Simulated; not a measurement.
The cost of calculations on GeSi64C63

The system is a supercell of composition GeSi64C63 with a charge of −1 per cell. A run at the HSE06 level (128 atoms, 1×1×1 shifted k mesh) finished in 87 s, on one NVIDIA H100 GPU and 4 threads of an AMD EPYC 7R13 (Zen 3), building on an earlier run. Every run below took under five minutes.

Cell: 128 atoms, edges of 12.388 Å, angles of 60°, 10.50 Å³ per atom. Single points with forces, computed with an electronic-structure code. Settings: spin-polarised; total moment held. Each one ran with one NVIDIA H100 GPU and 4 threads of an AMD EPYC 7R13 (Zen 3).

Method  Basis                         k mesh         Gap (eV)  Largest force (eV/Å)  Net moment (μB)  Wall time  Notes
PBE     PAW (an earlier set), 420 eV  2×2×2 shifted  none      0.200                 1.00             35 s       started from an earlier run; also populations, field gradients and analysis of states
r²SCAN  PAW (an earlier set), 500 eV  2×2×2 shifted  none      0.422                 1.00             13 s
HSE06   PAW (an earlier set), 420 eV  1×1×1 shifted  –         0.117                 –                87 s       started from an earlier run; also populations, field gradients and analysis of states

No ratio to PBE is drawn for r²SCAN or HSE06, since the runs differ in settings. At one k point in this cell, the results of HSE06 may be off.

Times are wall-clock times, each measured once on a host shared with other jobs, which makes it rough. Other jobs may have used the GPU too. The program was a development build of December 2026, and later builds may differ in speed. With spin, its times can include a search for a lower state. Results belong to these settings; their convergence is not shown here.
